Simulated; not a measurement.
Timings for C3H7BS: r²SCAN, CCSD(T) and more

C3H7BS (SMILES BC=CSC) has 12 atoms, and is taken here as neutral and with spin multiplicity 1. A run at the CCSD(T)/def2-SVP level (109 basis functions) finished in 14 s, on 2 threads of an Intel Xeon at 2.7 GHz. Every run below took under a minute.

Neighbour distances include: C–S 1.74 to 1.82 Å, C–C 1.37 Å, B–C 1.53 Å, C–H 1.11 Å. Single points, computed with an electronic-structure code. Each one ran with 2 threads of an Intel Xeon at 2.7 GHz.

Method   Basis                       Energy (hartree)  Correlation energy (hartree)  Wall time  Notes
MP2      def2-TZVPP (264 functions)  −540.69720        −0.77652                      12 s       9 frozen orbitals
CCSD(T)  def2-SVP (109 functions)    −540.33445        −0.71125                      14 s       9 frozen orbitals

No ratio is drawn from the two times, since the runs differ in settings.

Another geometry was used too. Neighbour distances include: C–S 1.74 to 1.82 Å, C–C 1.34 Å, B–C 1.53 Å, C–H 1.08 to 1.09 Å. Single point, computed with an electronic-structure code. Settings: def2-SVP (109 functions); no search from other starts. r²SCAN-D4 took 2.5 s on 2 threads of an Intel Xeon at 2.7 GHz. Result: energy −541.17976 hartree.

The CCSD(T)/def2-SVP run was launched with:
    dft run input.yaml --threads 2 --pin off --max-ram 4350MiB --events-out events.jsonl --progress --plain --runs-dir runs

Each time is the wall time of a single run on a shared host, where other jobs can slow it. The program was a development build of December 2026, and later builds may differ in speed. Unless noted, its times include a search for a lower state from other starts. The results hold for the settings shown, and need not be converged.
